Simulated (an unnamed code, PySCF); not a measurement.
C3H10S2Si: results and run times by method

C3H10S2Si (SMILES CC[SiH](S)SC) has 16 atoms, and is taken here as neutral and with spin multiplicity 1. A run at the CCSD(T)/def2-SVP level (146 basis functions) needed 25 s in the unnamed code, on 4 threads of an Arm Neoverse V1.

Neighbour distances include: Si–S 2.15 to 2.17 Å, C–S 1.84 Å, Si–C 1.88 Å, C–C 1.54 Å. Single points, run with the unnamed code. Each one ran with 4 threads of an Arm Neoverse V1.

Method   Basis                       Energy (hartree)  Correlation energy (hartree)  Wall time  Notes
MP2      def2-TZVPP (359 functions)  −1204.58218       −1.01098                      11 s       18 frozen orbitals
CCSD(T)  def2-SVP (146 functions)    −1203.96795       −0.90785                      25 s       18 frozen orbitals

No cost ratio is given, since the runs differ in settings.

Another geometry was used too. Neighbour distances include: Si–S 2.15 Å, C–S 1.82 Å, Si–C 1.90 Å, C–C 1.53 Å. NMR calculation with field gradients and fields on a grid, run with PySCF 2.14.0 (with in-house routines). Settings: pcSseg-1 (173 functions); density fitting; PBE0. Result: mean C shielding 175.0 ppm, mean H shielding 30.00 ppm, HOMO–LUMO gap 6.86 eV.

Another geometry was used too. Neighbour distances include: Si–S 2.15 to 2.16 Å, C–S 1.82 Å, Si–C 1.89 Å, C–C 1.52 Å. Single point, computed with the unnamed code. Settings: def2-SVP (146 functions); no search from other starts. r²SCAN-D4 took 2.4 s on 4 threads of an Arm Neoverse V1. Result: energy −1205.69988 hartree.

The CCSD(T)/def2-SVP run was launched with:
    dft run input.yaml --threads 4 --pin off --max-ram 7830MiB --events-out events.jsonl --progress --plain --runs-dir runs

Each time is the wall time of a single run on a shared host, where other jobs can slow it. The unnamed code was a development build of December 2026, and later builds may differ in speed. Unless noted, its times include a search for a lower state from other starts. Results belong to these settings; their convergence is not shown here.
